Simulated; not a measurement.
How long does CCSD(T) take for Cs3?

Cs3 has 3 atoms, and is taken here as neutral and with spin multiplicity 2. A run at the CCSD(T)/def2-TZVPD level (96 basis functions) finished in 9.5 s, on 4 threads of an Arm Neoverse V2, building on an earlier run. Every run below took under a minute.

Neighbour distances: Cs–Cs 4.94 Å. Single points, computed with an electronic-structure code. Settings: unrestricted; no search from other starts; core potential; started from an earlier run. Each run used 4 threads of an Arm Neoverse V2.

Method     Basis                      Energy (hartree)  Correlation energy (hartree)  Wall time  Notes
LDA        def2-TZVP (87 functions)   −60.24497         –                             1.1 s
PBE        def2-TZVP (87 functions)   −60.46829         –                             2.5 s
r²SCAN     def2-TZVP (87 functions)   −60.46579         –                             13 s
CAM-B3LYP  def2-TZVP (87 functions)   −60.34606         –                             3.2 s
r²SCAN0    def2-TZVP (87 functions)   −60.41618         –                             12 s
r²SCANh    def2-TZVP (87 functions)   −60.44587         –                             12 s
MP2        def2-TZVP (87 functions)   −59.89183         −0.33019                      0.70 s     no frozen orbitals
RPA@PBE    def2-TZVP (87 functions)   −60.07197         −0.52594                      2.7 s      no frozen orbitals
CCSD(T)    def2-TZVPD (96 functions)  −59.92556         −0.36071                      9.5 s      no frozen orbitals

No ratio to PBE/def2-TZVP is drawn for the higher levels, because of different settings or a start from an earlier run. ⟨S²⟩ of the unrestricted determinant reaches 1.35, against 0.75 for a pure spin state. The T1 diagnostic reaches 0.071, so coupled cluster is less dependable here than usual.

The CCSD(T)/def2-TZVPD run was launched with:
    dft run in.yaml --threads 4 --pin off --events-out ev --progress --plain --max-ram 3916MiB

Times are wall-clock times, each measured once on a host shared with other jobs, which makes it rough. The program was a development build of December 2026, and later builds may differ in speed. Results belong to these settings; their convergence is not shown here.
